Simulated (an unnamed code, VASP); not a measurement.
# MgSi64 at 3 levels of theory: results, times and hardware

The system is a supercell of composition MgSi64 with a charge of +1 per cell. A run at the HSE06 level (65 atoms, 1×1×1 shifted k mesh) took 36 s in the unnamed code, on one NVIDIA GB300 GPU and 8 threads of an Arm Neoverse V2.

Cell: 65 atoms, edges of 10.866 Å, angles of 90°, 19.74 Å³ per atom. Single points with forces, populations and analysis of states, computed with the unnamed code. Settings: a 1×1×1 shifted k mesh; spin-polarised; symmetry off. Each one ran with one NVIDIA GB300 GPU and 8 threads of an Arm Neoverse V2.

| Method | Basis | Gap (eV) | Largest force (eV/Å) | Net moment (μB) | Wall time |
| --- | --- | --- | --- | --- | --- |
| r²SCAN | PAW, 500 eV | 0.15 | 0.081 | 1.00 | 8.3 s |
| HSE06 | PAW, 420 eV | – | 0.090 | – | 36 s |

No ratio is drawn from the two times, since the runs differ in settings. At one k point in this cell, the results of HSE06 may be off.

Starting cell: 65 atoms, edges of 10.866 Å, angles of 90°, 19.74 Å³ per atom. Its atoms' positions may differ from those above. Relaxation of the atoms, computed with VASP 6.6.1. Further output: populations. Settings: plane waves to 450 eV with PAW (Mg, Si); a 1×1×1 shifted k mesh; spin-polarised; symmetry off; PBEsol with 8 MPI ranks on an Intel Xeon Platinum 8488C (Sapphire Rapids).

The HSE06 run was launched with `dft run in.yaml --threads 8 --pin off --max-ram 118750MiB --runs-dir r --events-out ev --progress --plain --backend cuda --devices 0,`.

Each time is the wall time of a single run on a shared host, where other jobs can slow it. Other jobs may have used the GPU too. The times of the unnamed code are those of a development build of December 2026. With spin, its times can include a search for a lower state. Gaps lie between the cell's highest filled and lowest empty level on the k mesh. Results belong to these settings; their convergence is not shown here.
